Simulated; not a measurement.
# The cost of calculations on CH4BOSb

CH4BOSb (SMILES [OH][Sb]1[BH][CH2]1) has 8 atoms, and is taken here as neutral and with spin multiplicity 1. A geometry optimisation at the PBE0-D4/def2-SVPD level (127 basis functions) finished in 95 s, on 1 thread of an Arm Neoverse V2. Every run below took under five minutes.

Neighbour distances at the start include: Sb–O 2.04 Å, C–Sb 2.50 Å, B–Sb 2.19 Å, B–C 1.48 Å. Geometry optimisation, computed with an electronic-structure code. Settings: def2-SVPD (127 functions); core potential. PBE0-D4 took 95 s on 1 thread of an Arm Neoverse V2. Result: energy −380.54109 hartree, dipole 1.37 D.

Neighbour distances at the start include: Sb–O 2.02 Å, C–Sb 2.10 Å, B–Sb 2.33 Å, B–C 1.56 Å. Geometry optimisation, computed with an electronic-structure code. Settings: def2-SVP (88 functions); core potential. PBE-D4 took 29 s on 2 threads of an Arm Neoverse V1. Result: energy −380.54757 hartree, dipole 1.05 D.

The PBE0-D4/def2-SVPD run was launched with `dft run input.yaml --threads 1 --pin off --max-ram 2560MiB --backend cpu --events-out ev --progress --plain --runs-dir out`.

Each time is the wall time of a single run on a shared host, where other jobs can slow it. The times of the program are those of a development build of December 2026. Unless noted, its times include a search for a lower state from other starts. Results belong to these settings; their convergence is not shown here.
